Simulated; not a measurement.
# CH2BSi: results and run times by method

CH2BSi has 5 atoms, and is taken here with a charge of −1 and with spin multiplicity 1. A run at the CCSD(T)/def2-TZVPPD level (156 basis functions) took 11 s, on 2 threads of an Arm Neoverse V1.

Neighbour distances include: Si–C 1.80 Å, B–Si 1.95 Å, B–C 1.45 Å, C–H 1.09 Å. Single points, run with an electronic-structure code. Settings: def2-TZVPPD (156 functions). Each run used 2 threads of an Arm Neoverse V1.

| Method | Energy (hartree) | Correlation energy (hartree) | HOMO–LUMO gap (eV) | Wall time | Notes |
| --- | --- | --- | --- | --- | --- |
| PBE-D4 | −353.40340 | – | – | 1.5 s |  |
| r²SCAN-D4 | −353.57029 | – | – | 3.0 s |  |
| B3LYP-D4 | −353.67214 | – | – | 1.9 s |  |
| PBE0-D4 | −353.43533 | – | 3.95 | 1.8 s |  |
| ωB97M-V | −353.59047 | – | – | 6.5 s |  |
| CCSD(T) | −353.03324 | −0.42836 | – | 11 s | 7 frozen orbitals |

At the same numerical settings on the same kind of machine, r²SCAN-D4 took about 2.0 times as long as PBE-D4, ωB97M-V about 4.3 times and CCSD(T) about 7.3 times.

The CCSD(T) run was launched with `dft run in.yaml --threads 2 --pin off --events-out ev --progress --plain --max-ram 4352MiB`.

Times are wall-clock times, each measured once on a shared host, where other jobs can slow it. The program was a development build of December 2026, and later builds may differ in speed. Unless noted, its times include a search for a lower state from other starts. The results hold for the settings shown, and need not be converged.
